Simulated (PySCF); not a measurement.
# The cost of calculations on C11H7NO4

C11H7NO4 (SMILES O=Cc1ccc(-c2ccccc2[N+](=O)[O-])o1) has 23 atoms, and is taken here as neutral and with spin multiplicity 1. An NMR calculation at the B3LYP/pcSseg-1 level (307 basis functions) needed 2.3 min in PySCF, on 1 thread of an Intel Xeon at 2.3 GHz. Every run below took under five minutes.

Neighbour distances include: N–O 1.21 Å, C–O 1.21 to 1.35 Å, C–N 1.45 Å, C–C 1.38 to 1.45 Å. NMR calculations, run with PySCF 2.14.0 (with in-house routines). Settings: pcSseg-1 (307 functions); density fitting. Hardware for each run: 1 thread of an Intel Xeon at 2.3 GHz.

| Method | Mean C shielding (ppm) | Mean H shielding (ppm) | HOMO–LUMO gap (eV) | Wall time | Notes |
| --- | --- | --- | --- | --- | --- |
| PBE | 42.0 | 23.67 | 2.45 | 3.1 min |  |
| B3LYP | 37.9 | 23.85 | 3.93 | 2.3 min |  |
| PBE0 | 43.8 | 23.61 | 4.31 | 2.7 min | also fields on a grid |

At the same numerical settings on the same kind of machine, B3LYP took about 0.73 times as long as PBE. A ratio under one can come from fewer iterations or a quieter host. No ratio to PBE is drawn for PBE0, since the runs differ in settings.

Times are wall-clock times, each measured once on a shared host, where other jobs can slow it. The results hold for the settings shown, and need not be converged.
